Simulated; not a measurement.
# What MP2 and CCSD(T) cost for C2H8N2O2Si

C2H8N2O2Si (SMILES CC(=O)O[SiH](N)N) has 15 atoms, and is taken here as neutral and with spin multiplicity 3, which need not be its ground state. A run at the CCSD(T)/def2-SVP level (142 basis functions) finished in 2.3 min, on 4 threads of an Arm Neoverse V2. Every run below took under five minutes.

Neighbour distances include: Si–O 1.71 Å, Si–N 1.71 Å, C–O 1.35 to 1.37 Å, C–C 1.49 Å. Single points, computed with an electronic-structure code. Settings: unrestricted. Hardware for each run: 4 threads of an Arm Neoverse V2.
- MP2 (def2-TZVPP, 340 functions; 11 frozen orbitals): 29 s; energy −629.41781 hartree, correlation energy −1.27475 hartree
- CCSD(T) (def2-SVP, 142 functions; 11 frozen orbitals): 2.3 min; energy −628.72708 hartree, correlation energy −1.10542 hartree

No cost ratio is given, since the runs differ in settings.

The CCSD(T)/def2-SVP run was launched with `dft run input.yaml --threads 4 --pin off --max-ram 7830MiB --events-out events.jsonl --progress --plain --runs-dir runs`.

Each time is the wall time of a single run on a host shared with other jobs, which makes it rough. The times of the program are those of a development build of December 2026. Unless noted, its times include a search for a lower state from other starts. Results belong to these settings; their convergence is not shown here.
